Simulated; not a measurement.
# How long does CCSD(T) take for C2H8B2Ca?

C2H8B2Ca has 13 atoms, and is taken here as neutral and with spin multiplicity 1. A run at the CCSD(T)/def2-SVP level (120 basis functions) needed 21 s, on 2 threads of an Arm Neoverse V2. Every run below took under a minute.

Neighbour distances include: Ca–C 2.68 Å, Ca–B 2.43 to 2.59 Å, B–C 1.60 to 1.65 Å, B–B 1.66 Å. Single points, computed with an electronic-structure code. Hardware for each run: 2 threads of an Arm Neoverse V2.
- PBE0 (def2-TZVPD, 256 functions; also forces): 11 s; energy −807.97276 hartree, HOMO–LUMO gap 2.10 eV, dipole 6.41 D
- MP2 (def2-TZVPP, 272 functions; 9 frozen orbitals): 10 s; energy −807.32131 hartree, correlation energy −0.81877 hartree
- CCSD(T) (def2-SVP, 120 functions; 9 frozen orbitals): 21 s; energy −806.99333 hartree, correlation energy −0.71836 hartree

No ratio to PBE0/def2-TZVPD is drawn for MP2/def2-TZVPP or CCSD(T)/def2-SVP, since the runs differ in settings.

The CCSD(T)/def2-SVP run was launched with `dft run input.yaml --threads 2 --pin off --max-ram 4350MiB --events-out events.jsonl --progress --plain --runs-dir runs`.

Each time is the wall time of a single run on a host shared with other jobs, which makes it rough. The times of the program are those of a development build of December 2026. Unless noted, its times include a search for a lower state from other starts. The results hold for the settings shown, and need not be converged.
